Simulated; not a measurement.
CaMgS2 at 2 levels of theory: results, times and hardware

The system is a periodic cell of composition CaMgS2. A run at the HSE06 level (64 atoms, 1×1×1 shifted k mesh) took 31 s, on one NVIDIA GB300 GPU and 8 threads of an Arm Neoverse V2.

Cell: 64 atoms, space group P1, edges of 10.842 Å, angles of 90°, 19.91 Å³ per atom. Single point with forces, populations and analysis of states, run with an electronic-structure code. Settings: plane waves to 420 eV with PAW; a 1×1×1 shifted k mesh; no spin polarisation; symmetry off. HSE06 took 31 s on one NVIDIA GB300 GPU and 8 threads of an Arm Neoverse V2. Result: gap 4.40 eV, largest force 0.100 eV/Å.

Starting cell: 64 atoms, space group P1, edges of 10.815 Å, angles of 90°, 19.77 Å³ per atom. Relaxation of the atoms and part of the cell, computed with an electronic-structure code. Further output: populations. Settings: plane waves to 420 eV with PAW; a 1×1×1 shifted k mesh; no spin polarisation; symmetry off. PBEsol took 8.5 s on one NVIDIA GB300 GPU and 8 threads of an Arm Neoverse V2. Result: relaxed volume 19.91 Å³/atom, gap 3.18 eV.

The HSE06 run was launched with:
    dft run in.yaml --threads 8 --pin off --max-ram 118750MiB --runs-dir r --events-out ev --progress --plain --backend cuda --devices 0,

Times are wall-clock times, each measured once on a shared host, where other jobs can slow it. Other jobs may have used the GPU too. The times of the program are those of a development build of December 2026. Gaps are read on the k mesh, which can miss the band edges. The results hold for the settings shown, and need not be converged.
